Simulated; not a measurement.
# K2F2: results and run times by method

K2F2 has 4 atoms, and is taken here as neutral and with spin multiplicity 1. A run at the CCSD(T)/def2-TZVP level (128 basis functions) finished in 55 s, on 1 thread of an Intel Xeon at 2.5 GHz (Skylake/Cascade Lake). Every run below took under a minute.

Neighbour distances: K–K 3.35 Å, K–F 2.20 to 2.21 Å. Single points, computed with an electronic-structure code. Each run used 1 thread of an Intel Xeon at 2.5 GHz (Skylake/Cascade Lake).

| Method | Basis | Energy (hartree) | Correlation energy (hartree) | Wall time | Notes |
| --- | --- | --- | --- | --- | --- |
| BLYP-D4 | def2-SVP (76 functions) | −1399.34250 | – | 5.4 s |  |
| PBE | def2-SVP (76 functions) | −1398.73681 | – | 4.2 s |  |
| r²SCAN-D4 | def2-SVP (76 functions) | −1399.21560 | – | 8.1 s |  |
| HF | def2-SVP (76 functions) | −1397.00546 | – | 2.1 s |  |
| B3LYP-D3(BJ)-ATM | def2-SVP (76 functions) | −1399.39795 | – | 5.1 s |  |
| LC-ωPBE | def2-SVP (76 functions) | −1398.97226 | – | 5.4 s |  |
| ωB97M-V | def2-SVP (76 functions) | −1399.27029 | – | 26 s |  |
| B2PLYP | def2-SVP (76 functions) | −1398.85258 | – | 8.7 s | 12 frozen orbitals |
| MP2 | def2-SVP (76 functions) | −1397.50172 | −0.49626 | 2.0 s | 12 frozen orbitals |
| RPA@PBE | def2-SVP (76 functions) | −1397.69709 | −0.72398 | 9.6 s | 12 frozen orbitals |
| CCSD(T) | def2-SVP (76 functions) | −1397.51705 | −0.51159 | 8.4 s | 12 frozen orbitals |
| CCSD(T) | def2-TZVP (128 functions) | −1398.31137 | −0.90160 | 55 s | 12 frozen orbitals |

At the same numerical settings on the same kind of machine, ωB97M-V/def2-SVP took about 6.3 times as long as PBE/def2-SVP, MP2/def2-SVP about 0.48 times and RPA@PBE/def2-SVP about 2.3 times. A ratio under one can come from fewer iterations or a quieter host. No ratio to PBE/def2-SVP is drawn for B2PLYP/def2-SVP, CCSD(T)/def2-SVP or CCSD(T)/def2-TZVP, since the runs differ in settings. MP2/def2-SVP gives 97 % of the correlation energy of CCSD(T)/def2-SVP.

The CCSD(T)/def2-TZVP run was launched with `dft run input.yaml --threads 1 --pin off --max-ram 2610MiB --events-out events.jsonl --progress --plain --runs-dir runs`.

Each time is the wall time of a single run on a shared host, where other jobs can slow it. The times of the program are those of a development build of December 2026. Unless noted, its times include a search for a lower state from other starts. Results belong to these settings; their convergence is not shown here.
